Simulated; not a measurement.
# What PBEsol and HSE06 cost for Na32SbF31

The system is a supercell of composition Na32SbF31 with a charge of −2 per cell. A run at the HSE06 level (64 atoms, 1×1×1 shifted k mesh) took 50 s, on one NVIDIA H100 GPU and 2 threads of an AMD EPYC 7R13 (Zen 3). Every run below took under a minute.

Cell: 64 atoms, edges of 9.260 Å, angles of 90°, 12.41 Å³ per atom. Single point with forces, populations and analysis of states, computed with an electronic-structure code. Settings: plane waves to 420 eV with PAW; a 1×1×1 shifted k mesh; no spin polarisation; symmetry off. HSE06 took 50 s on one NVIDIA H100 GPU and 2 threads of an AMD EPYC 7R13 (Zen 3). Result: gap 2.63 eV, largest force 0.103 eV/Å.

Starting cell: 64 atoms, edges of 9.260 Å, angles of 90°, 12.41 Å³ per atom. Its atoms' positions may differ from those above. Relaxation of the atoms, run with an electronic-structure code. Further output: populations. Settings: plane waves to 420 eV with PAW; a 1×1×1 shifted k mesh; no spin polarisation; symmetry off. PBEsol took 21 s on one NVIDIA H100 GPU and 2 threads of an AMD EPYC 7R13 (Zen 3). Result: gap 1.69 eV.

A busy host probably lengthened the run of PBEsol.

The HSE06 run was launched with `dft run in.yaml --threads 2 --pin off --max-ram 30400MiB --runs-dir r --events-out ev --progress --plain --backend cuda --devices 0, --max-vram 18GiB`.

Times are wall-clock times, each measured once on a host shared with other jobs, which makes it rough. Other jobs may have used the GPU too. The program was a development build of December 2026, and later builds may differ in speed. Gaps lie between the cell's highest filled and lowest empty level on the k mesh. Results belong to these settings; their convergence is not shown here.
